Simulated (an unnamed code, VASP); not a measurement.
# The cost of calculations on CsScI4

The system is a periodic cell of composition CsScI4. A relaxation of cell and atoms at the r²SCAN+rVV10 level (6 atoms, 4×4×4 k mesh) took 3.0 min in the unnamed code, on 2 threads of an Arm Neoverse V1.

Starting cell: 6 atoms, edges of 7.488 Å, angles of 99.5°, 114.8° and 114.5°, 52.68 Å³ per atom. Relaxation of cell and atoms, computed with the unnamed code. Settings: plane waves to 500 eV with PAW; a 4×4×4 k mesh; no spin polarisation. r²SCAN+rVV10 took 3.0 min on 2 threads of an Arm Neoverse V1. Result: relaxed volume 52.46 Å³/atom, gap 3.11 eV.

The cell is the same as at the start above. Single point with forces, stress and fields on a grid, run with VASP 6.6.1. Settings: plane waves to 500 eV with PAW (Cs_sv, I, Sc_sv); a 4×4×4 k mesh; no spin polarisation; PBEsol with 1 MPI rank on an Intel Xeon. Result: gap 2.77 eV, pressure 0.0 GPa, largest force 0.015 eV/Å.

The r²SCAN+rVV10 run was launched with `dft run input.yaml --threads 2 --pin off --max-ram 2211MiB --backend cpu --events-out ev --progress --plain --runs-dir out`.

Each time is the wall time of a single run on a shared host, where other jobs can slow it. The unnamed code was a development build of December 2026, and later builds may differ in speed. Gaps are read on the k mesh, which can miss the band edges. Results belong to these settings; their convergence is not shown here.
